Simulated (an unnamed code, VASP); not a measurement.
# RbSnF3 at 2 levels of theory: results, times and hardware

The system is a crystal of composition RbSnF3. A relaxation of cell and atoms at the r²SCAN+rVV10 level (5 atoms, 6×6×6 k mesh) needed 47 min in VASP, with 1 MPI rank on an Intel Xeon.

Starting cell: 5 atoms, space group R3m, edges of 4.729 Å, angles of 95.3°, 20.86 Å³ per atom. Relaxation of cell and atoms, run with VASP 6.6.1. Settings: plane waves to 660 eV with PAW (F, Rb_sv, Sn_d); a 6×6×6 k mesh; no spin polarisation. r²SCAN+rVV10 took 47 min with 1 MPI rank on an Intel Xeon. Result: relaxed volume 20.32 Å³/atom, gap 3.78 eV.

The time of r²SCAN+rVV10 includes a first relaxation with PBE, which took 8.8 min.

Starting cell: 5 atoms, space group R3m, edges of 9.170 Å, angles of 23°, 20.69 Å³ per atom. Relaxation of cell and atoms, run with the unnamed code. Further output: fields on a grid. Settings: plane waves to 420 eV with PAW; a 6×6×6 k mesh; no spin polarisation. PBEsol result: relaxed volume 18.07 Å³/atom, gap 2.58 eV.

Each step of the r²SCAN+rVV10 run was launched with `mpirun -np 1 vasp_std > vasp.out`.

Each time is the wall time of a single run on a host shared with other jobs, which makes it rough. Gaps are read on the k mesh, which can miss the band edges. Results belong to these settings; their convergence is not shown here.
